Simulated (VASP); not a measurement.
# The cost of calculations on Ba3Te3

The system is a slab of composition Ba3Te3. A run at the r²SCAN-D4 level (6 atoms, 3×3×1 k mesh) finished in 4.9 min in VASP, with 1 MPI rank on an AMD EPYC 9R45 (Zen 5). Every run below took under ten minutes.

Cell: 6 atoms, edges of 4.822, 4.822 and 22.820 Å, angles of 90°. Single point with forces, stress and fields on a grid, run with VASP 6.6.1. Settings: plane waves to 400 eV with PAW (Ba_sv, Te); a 3×3×1 k mesh; no spin polarisation. PBE took 80 s with 1 MPI rank on an Intel Xeon Platinum 8375C (Ice Lake). Result: gap 1.45 eV, largest force 0.353 eV/Å.

Another structure of this composition: 6 atoms, edges of 6.028, 4.262 and 18.028 Å, angles of 90°. Single point with forces, stress and fields on a grid, computed with VASP 6.6.1. Settings: plane waves to 520 eV with PAW (Ba_sv, Te); a 3×3×1 k mesh; no spin polarisation. r²SCAN-D4 took 4.9 min with 1 MPI rank on an AMD EPYC 9R45 (Zen 5). Result: gap 0.72 eV, largest force 0.365 eV/Å.

The time of r²SCAN-D4 includes a first step with PBE, which took 71 s.

Each step of the r²SCAN-D4 run was launched with `mpirun -np 1 vasp_std > vasp.out`.

Each time is the wall time of a single run on a host shared with other jobs, which makes it rough. Gaps lie between the cell's highest filled and lowest empty level on the k mesh. Results belong to these settings; their convergence is not shown here.
